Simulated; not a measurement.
# How long does PBE0 take for GeN2H6?

GeN2H6 has 9 atoms, and is taken here as neutral and with spin multiplicity 3, which need not be its ground state. A run at the PBE0-D4/def2-TZVP level (146 basis functions) took 6.0 s, on 4 threads of an Arm Neoverse V1. Every run below took under ten seconds.

Neighbour distances: Ge–N 1.84 Å, Ge–H 1.53 Å, N–H 1.01 Å. Single points, computed with an electronic-structure code. Settings: def2-TZVP (146 functions); unrestricted; no search from other starts. Each run used 4 threads of an Arm Neoverse V1.

| Method | Energy (hartree) | Wall time | Notes |
| --- | --- | --- | --- |
| PBE-D4 | −2189.54127 | 2.0 s | started from an earlier run |
| r²SCAN-D4 | −2189.91503 | 9.5 s | started from an earlier run |
| PBE0-D4 | −2189.59016 | 6.0 s |  |

No ratio to PBE-D4 is drawn for r²SCAN-D4 or PBE0-D4, because of different settings or a start from an earlier run.

The PBE0-D4 run was launched with `dft run in.yaml --threads 4 --pin off --events-out ev --progress --plain --max-ram 3916MiB`.

Each time is the wall time of a single run on a host shared with other jobs, which makes it rough. The program was a development build of December 2026, and later builds may differ in speed. The results hold for the settings shown, and need not be converged.
